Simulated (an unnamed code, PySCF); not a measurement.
# Timings for C5H5GeNS: r²SCAN, CCSD(T) and more

C5H5GeNS (SMILES N#Cc1ccs[c]1[GeH3]) has 13 atoms, and is taken here as neutral and with spin multiplicity 1. A run at the CCSD(T)/def2-SVP level (159 basis functions) needed 53 s in the unnamed code, on 4 threads of an Arm Neoverse V1.

Neighbour distances include: Ge–C 1.96 Å, C–S 1.73 Å, C–N 1.18 Å, C–C 1.38 to 1.44 Å. Single points, run with the unnamed code. Each run used 4 threads of an Arm Neoverse V1.
- MP2 (def2-TZVPP, 346 functions; 20 frozen orbitals): 14 s; energy −2721.06831 hartree, correlation energy −1.40538 hartree
- CCSD(T) (def2-SVP, 159 functions; 20 frozen orbitals): 53 s; energy −2720.23744 hartree, correlation energy −1.25506 hartree

No cost ratio is given, since the runs differ in settings.

Another geometry was used too. Neighbour distances include: Ge–C 1.94 Å, C–S 1.72 Å, C–N 1.15 Å, C–C 1.35 to 1.42 Å. TDDFT calculation with polarisability, computed with PySCF 2.14.0 (with in-house routines). Settings: def2-SVPD (225 functions); density fitting; PBE0 (6 singlets and 2 triplets). Result: lowest singlet excitation 5.27 eV, HOMO–LUMO gap 5.91 eV.

Neighbour distances include: Ge–C 1.94 Å, C–S 1.72 Å, C–N 1.15 Å, C–C 1.35 to 1.42 Å. Single point, computed with the unnamed code. Settings: def2-SVP (159 functions); no search from other starts. r²SCAN-D4 took 2.5 s on 4 threads of an Arm Neoverse V1. Result: energy −2722.71079 hartree.

The CCSD(T)/def2-SVP run was launched with `dft run input.yaml --threads 4 --pin off --max-ram 7830MiB --events-out events.jsonl --progress --plain --runs-dir runs`.

Times are wall-clock times, each measured once on a shared host, where other jobs can slow it. The unnamed code was a development build of December 2026, and later builds may differ in speed. Unless noted, its times include a search for a lower state from other starts. Results belong to these settings; their convergence is not shown here.
